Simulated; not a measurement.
# C20H13F6NO4S4: results and run times by method

C20H13F6NO4S4 (SMILES O=S(=O)([N-]S(=O)(=O)C(F)(F)F)C(F)(F)F.c1ccc([S+]2c3ccccc3Sc3ccccc32)cc1) has 48 atoms, and is taken here as neutral and with spin multiplicity 1. A run at the RPA@PBE/def2-SVP level (571 basis functions) took 15 s, on one NVIDIA H100 GPU and 2 threads of an AMD EPYC 7R13 (Zen 3), building on an earlier run.

Neighbour distances include: S–O 1.47 to 1.49 Å, N–S 1.64 to 1.65 Å, C–S 1.78 to 1.92 Å, C–F 1.33 to 1.35 Å. No bond of normal length joins C2F6NO4S2 and C18H13S2, which come within 2.25 Å. Single points, run with an electronic-structure code. Settings: no search from other starts. Hardware for each run: one NVIDIA H100 GPU and 2 threads of an AMD EPYC 7R13 (Zen 3).

| Method | Basis | Energy (hartree) | Correlation energy (hartree) | HOMO–LUMO gap (eV) | Dipole (D) | Wall time | Notes |
| --- | --- | --- | --- | --- | --- | --- | --- |
| PBE-D4 | def2-SVP (571 functions) | −3313.02024 | – | 3.17 | – | 13 s | density fitting; started from an earlier run |
| revPBE-D4 | def2-SVP (571 functions) | −3314.91663 | – | 3.18 | – | 11 s | density fitting; started from an earlier run |
| r²SCAN-D4 | def2-SVP (571 functions) | −3314.53931 | – | 3.54 | – | 14 s | density fitting; started from an earlier run |
| HF | 6-31G (357 functions) | −3304.01289 | – | 10.97 | – | 11 s |  |
| B3LYP-D4 | 6-31G (357 functions) | −3316.35935 | – | 4.94 | – | 12 s |  |
| LC-ωPBE | def2-SVP (571 functions) | −3313.86771 | – | 9.58 | – | 10 s | density fitting; started from an earlier run |
| PBE0-D4 | def2-SVP (571 functions) | −3313.14608 | – | 5.09 | 12.90 | 22 s | density fitting; started from an earlier run; also forces |
| MP2 | def2-SVP (571 functions) | −3308.61281 | −5.19734 | – | – | 20 s | 51 frozen orbitals; started from an earlier run |
| RPA@PBE | def2-SVP (571 functions) | −3310.86637 | −7.79033 | – | – | 15 s | 51 frozen orbitals; started from an earlier run |

No ratio to PBE-D4/def2-SVP is drawn for the higher levels, because of different settings or a start from an earlier run.

The RPA@PBE/def2-SVP run was launched with `dft run in.yaml --threads 2 --pin off --events-out ev --progress --plain --max-ram 32768MiB --backend cuda --devices 0, --max-vram 18GiB`.

Times are wall-clock times, each measured once on a host shared with other jobs, which makes it rough. Other jobs may have used the GPU too. The times of the program are those of a development build of December 2026. Results belong to these settings; their convergence is not shown here.
